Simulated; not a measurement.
# What HF and r²SCAN cost for C4H5NO2

C4H5NO2 (SMILES O=CNC1=COC1) has 12 atoms, and is taken here as neutral and with spin multiplicity 1. A run at the r²SCAN-D4/def2-SVP level (123 basis functions) needed 2.2 s, on 2 threads of an Intel Xeon at 2.7 GHz.

Neighbour distances include: C–O 1.20 to 1.44 Å, C–N 1.36 to 1.38 Å, C–C 1.34 to 1.50 Å, N–H 1.01 Å. Single points, run with an electronic-structure code. Each run used 2 threads of an Intel Xeon at 2.7 GHz.

| Method | Basis | Energy (hartree) | Wall time | Notes |
| --- | --- | --- | --- | --- |
| r²SCAN-D4 | def2-SVP (123 functions) | −360.10170 | 2.2 s | no search from other starts |
| HF | STO-3G (40 functions) | −353.84774 | 0.39 s |  |

No cost ratio is given, since the runs differ in settings.

The r²SCAN-D4/def2-SVP run was launched with `dft run input.yaml --threads 2 --pin off --max-ram 4350MiB --events-out events.jsonl --progress --plain --runs-dir runs`.

Each time is the wall time of a single run on a shared host, where other jobs can slow it. The program was a development build of December 2026, and later builds may differ in speed. Unless noted, its times include a search for a lower state from other starts. The results hold for the settings shown, and need not be converged.
